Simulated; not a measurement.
# How long does PBE0 take for C6H5OSr?

C6H5OSr (SMILES [Sr][O]c1ccccc1) has 13 atoms, and is taken here as neutral and with spin multiplicity 2. A geometry optimisation at the PBE0-D4/def2-TZVP level (280 basis functions) took 53 s, on 4 threads of an Intel Xeon Platinum 8488C (Sapphire Rapids). Every run below took under a minute.

Neighbour distances at the start: Sr–O 2.16 Å, C–O 1.33 Å, C–C 1.40 to 1.42 Å, C–H 1.10 Å. Geometry optimisations, computed with an electronic-structure code. Settings: unrestricted; core potential.
- PBE-D4 (def2-SVP, 146 functions): 22 s on 4 threads of an Arm Neoverse V1; energy −337.03407 hartree, dipole 4.33 D
- HF (def2-SVP, 146 functions): 40 s on 4 threads of an Arm Neoverse V1; energy −335.15870 hartree, dipole 3.98 D
- PBE0-D4 (def2-TZVP, 280 functions): 53 s on 4 threads of an Intel Xeon Platinum 8488C (Sapphire Rapids); energy −337.38406 hartree, dipole 4.36 D

No ratio to PBE-D4/def2-SVP is drawn for PBE0-D4/def2-TZVP, since the runs differ in hardware and settings. ⟨S²⟩ of the unrestricted determinant reaches 1.08, against 0.75 for a pure spin state.

The PBE0-D4/def2-TZVP run was launched with `dft run input.yaml --threads 4 --pin off --max-ram 10240MiB --backend cpu --events-out ev --progress --plain --runs-dir out`.

Each time is the wall time of a single run on a host shared with other jobs, which makes it rough. The program was a development build of December 2026, and later builds may differ in speed. Unless noted, its times include a search for a lower state from other starts. Results belong to these settings; their convergence is not shown here.
